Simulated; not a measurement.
What HF and r²SCAN cost for Si2NHF

Si2NHF (SMILES [N-]=[SiH][Si]F) has 5 atoms, and is taken here with a charge of −1 and with spin multiplicity 3, which need not be its ground state. A run at the r²SCAN-D4/def2-SVPD level (99 basis functions) needed 2.5 s, on 1 thread of an Intel Xeon 6975P-C (Granite Rapids).

Neighbour distances: Si–Si 2.26 Å, Si–F 1.80 Å, Si–N 1.58 Å, Si–H 1.54 Å. Single points, run with an electronic-structure code. Settings: unrestricted. Each run used 1 thread of an Intel Xeon 6975P-C (Granite Rapids).

Method     Basis                     Energy (hartree)  Wall time  Notes
r²SCAN-D4  def2-SVPD (99 functions)  −733.73485        2.5 s      no search from other starts
HF         STO-3G (29 functions)     −723.26534        0.42 s

No cost ratio is given, since the runs differ in settings. ⟨S²⟩ of the unrestricted determinant reaches 2.45, against 2.00 for a pure spin state.

The r²SCAN-D4/def2-SVPD run was launched with:
    dft run input.yaml --threads 1 --pin off --max-ram 2610MiB --events-out events.jsonl --progress --plain --runs-dir runs

Times are wall-clock times, each measured once on a shared host, where other jobs can slow it. The times of the program are those of a development build of December 2026. Unless noted, its times include a search for a lower state from other starts. Results belong to these settings; their convergence is not shown here.
